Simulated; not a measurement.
# Si3H3F2 at 2 levels of theory: results, times and hardware

Si3H3F2 (SMILES F[SiH]=[Si](F)[SiH2+]) has 8 atoms, and is taken here with a charge of +1 and with spin multiplicity 1. A run at the r²SCAN-D4/def2-SVP level (97 basis functions) took 7.5 s, on 1 thread of an AMD EPYC (Zen 3). Every run below took under ten seconds.

Neighbour distances: Si–Si 2.32 to 2.35 Å, Si–F 1.60 to 1.64 Å, Si–H 1.46 to 1.48 Å. Single points, computed with an electronic-structure code. Hardware for each run: 1 thread of an AMD EPYC (Zen 3).

| Method | Basis | Energy (hartree) | HOMO–LUMO gap (eV) | Wall time | Notes |
| --- | --- | --- | --- | --- | --- |
| r²SCAN-D4 | def2-SVP (97 functions) | −1069.05760 | 0.84 | 7.5 s | no search from other starts |
| HF | STO-3G (40 functions) | −1054.38127 | – | 1.5 s |  |

No ratio is drawn from the two times, since the runs differ in settings.

The r²SCAN-D4/def2-SVP run was launched with `dft run input.yaml --threads 1 --pin off --max-ram 2610MiB --events-out events.jsonl --progress --plain --runs-dir runs`.

Times are wall-clock times, each measured once on a host shared with other jobs, which makes it rough. The times of the program are those of a development build of December 2026. Unless noted, its times include a search for a lower state from other starts. Results belong to these settings; their convergence is not shown here.
